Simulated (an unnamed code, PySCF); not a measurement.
# What r²SCAN cost for C5H9BCl2

C5H9BCl2 (SMILES CC=CC(C)B(Cl)Cl) has 17 atoms, and is taken here as neutral and with spin multiplicity 1.

Neighbour distances: B–Cl 1.72 Å, C–C 1.33 to 1.53 Å, B–C 1.60 Å, C–H 1.08 to 1.09 Å. Single points, run with the unnamed code. Each run used 4 threads of an Arm Neoverse V1.

| Method | Basis | Energy (hartree) | Wall time | Notes |
| --- | --- | --- | --- | --- |
| r²SCAN-D4 | def2-SVP (165 functions) | −1140.63076 | 3.0 s | no search from other starts |
| HF | STO-3G (57 functions) | −1125.86868 | 0.28 s |  |

No cost ratio is given, since the runs differ in settings.

Neighbour distances: B–Cl 1.72 Å, C–C 1.33 to 1.53 Å, B–C 1.60 Å, C–H 1.08 to 1.09 Å. NMR calculation with field gradients, run with PySCF 2.14.0 (with in-house routines). Settings: pcSseg-1 (195 functions); density fitting; PBE0. Result: mean C shielding 116.7 ppm, mean H shielding 29.07 ppm, HOMO–LUMO gap 5.92 eV.

The r²SCAN-D4/def2-SVP run was launched with `dft run input.yaml --threads 4 --pin off --max-ram 7830MiB --events-out events.jsonl --progress --plain --runs-dir runs`.

Each time is the wall time of a single run on a shared host, where other jobs can slow it. The times of the unnamed code are those of a development build of December 2026. Unless noted, its times include a search for a lower state from other starts. The results hold for the settings shown, and need not be converged.
